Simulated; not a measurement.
# The cost of calculations on C2H5BN2

C2H5BN2 (SMILES NCB1C=N1) has 10 atoms, and is taken here as neutral and with spin multiplicity 1. A run at the CCSD(T)/def2-TZVPP level (225 basis functions) took 3.3 min, on 2 threads of an Intel Xeon at 2.5 GHz. Every run below took under five minutes.

Neighbour distances include: C–N 1.30 to 1.47 Å, B–N 1.44 Å, B–C 1.45 to 1.55 Å, N–H 1.01 Å. Single points, run with an electronic-structure code. Each one ran with 2 threads of an Intel Xeon at 2.5 GHz.

| Method | Basis | Energy (hartree) | Correlation energy (hartree) | HOMO–LUMO gap (eV) | Dipole (D) | Wall time | Notes |
| --- | --- | --- | --- | --- | --- | --- | --- |
| LDA | def2-TZVPP (225 functions) | −211.69842 | – | 2.95 | – | 3.4 s |  |
| BLYP-D4 | def2-TZVPP (225 functions) | −213.54105 | – | 3.16 | – | 4.8 s |  |
| B97M-V | def2-TZVPP (225 functions) | −213.60467 | – | 3.99 | – | 16 s |  |
| r²SCAN-D4 | def2-TZVPP (225 functions) | −213.48022 | – | 3.68 | 1.58 | 9.0 s | also forces |
| HSE06-D4 | def2-TZVPP (225 functions) | −213.34206 | – | 5.02 | – | 7.5 s |  |
| PBE0-D4 | def2-TZVPP (225 functions) | −213.35441 | – | 5.82 | – | 7.0 s |  |
| r²SCAN0-D4 | def2-TZVPP (225 functions) | −213.45624 | – | 6.17 | – | 10 s |  |
| B2PLYP | def2-TZVPP (225 functions) | −213.42526 | – | – | – | 14 s | 5 frozen orbitals |
| MP2 | def2-QZVPP (435 functions) | −213.14853 | −0.87014 | – | – | 55 s | 5 frozen orbitals |
| RPA@PBE | def2-TZVPP (225 functions) | −213.53893 | −1.31444 | – | – | 15 s | 5 frozen orbitals |
| CCSD(T) | def2-TZVPP (225 functions) | −213.15151 | −0.88283 | – | – | 3.3 min | 5 frozen orbitals |

On like hardware and at like settings, B2PLYP/def2-TZVPP took about 4.0 times as long as LDA/def2-TZVPP, RPA@PBE/def2-TZVPP about 4.4 times and CCSD(T)/def2-TZVPP about 58 times. No ratio to LDA/def2-TZVPP is drawn for r²SCAN-D4/def2-TZVPP or MP2/def2-QZVPP, since the runs differ in settings.

The CCSD(T)/def2-TZVPP run was launched with `dft run in.yaml --threads 2 --pin off --events-out ev --progress --plain --max-ram 4352MiB`.

Times are wall-clock times, each measured once on a shared host, where other jobs can slow it. The times of the program are those of a development build of December 2026. Unless noted, its times include a search for a lower state from other starts. Results belong to these settings; their convergence is not shown here.
